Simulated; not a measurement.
The cost of calculations on C2H9GaO

C2H9GaO (SMILES C[O+](C)[GaH3-]) has 13 atoms, and is taken here as neutral and with spin multiplicity 1. A run at the CCSD(T)/def2-TZVPP level (267 basis functions) needed 4.4 min, on 4 threads of an Arm Neoverse V2. Every run below took under five minutes.

Neighbour distances: Ga–O 2.14 Å, C–O 1.42 Å, Ga–H 1.58 Å, C–H 1.09 Å. Single points, run with an electronic-structure code. Hardware for each run: 4 threads of an Arm Neoverse V2.

Method     Basis                       Energy (hartree)  Correlation energy (hartree)  HOMO–LUMO gap (eV)  Dipole (D)  Wall time  Notes
LDA        def2-TZVPP (267 functions)  −2077.36344       –                             5.36                –           1.4 s
BLYP-D4    def2-TZVPP (267 functions)  −2081.74777       –                             5.61                –           2.3 s
B97M-V     def2-TZVPP (267 functions)  −2081.34893       –                             6.16                –           11 s
r²SCAN-D4  def2-TZVPP (267 functions)  −2081.63282       –                             6.29                4.13        5.5 s      also forces
HSE06-D4   def2-TZVPP (267 functions)  −2081.28834       –                             6.93                –           3.6 s
PBE0-D4    def2-TZVPP (267 functions)  −2081.29886       –                             7.70                –           3.5 s
ωB97X-V    def2-TZVPP (267 functions)  −2081.50984       –                             12.07               –           9.0 s
B2PLYP     def2-TZVPP (267 functions)  −2081.23445       –                             –                   –           6.5 s      12 frozen orbitals
MP2        def2-QZVPP (530 functions)  −2080.30558       −1.14105                      –                   –           32 s       12 frozen orbitals
RPA@PBE    def2-TZVPP (267 functions)  −2080.46588       −1.41588                      –                   –           6.5 s      12 frozen orbitals
CCSD(T)    def2-TZVPP (267 functions)  −2080.04088       −0.92464                      –                   –           4.4 min    12 frozen orbitals

On like hardware and at like settings, B2PLYP/def2-TZVPP took about 4.7 times as long as LDA/def2-TZVPP, RPA@PBE/def2-TZVPP about 4.7 times and CCSD(T)/def2-TZVPP about 190 times. No ratio to LDA/def2-TZVPP is drawn for r²SCAN-D4/def2-TZVPP or MP2/def2-QZVPP, since the runs differ in settings.

The CCSD(T)/def2-TZVPP run was launched with:
    dft run in.yaml --threads 4 --pin off --events-out ev --progress --plain --max-ram 10444MiB

Each time is the wall time of a single run on a shared host, where other jobs can slow it. The times of the program are those of a development build of December 2026. Unless noted, its times include a search for a lower state from other starts. Results belong to these settings; their convergence is not shown here.
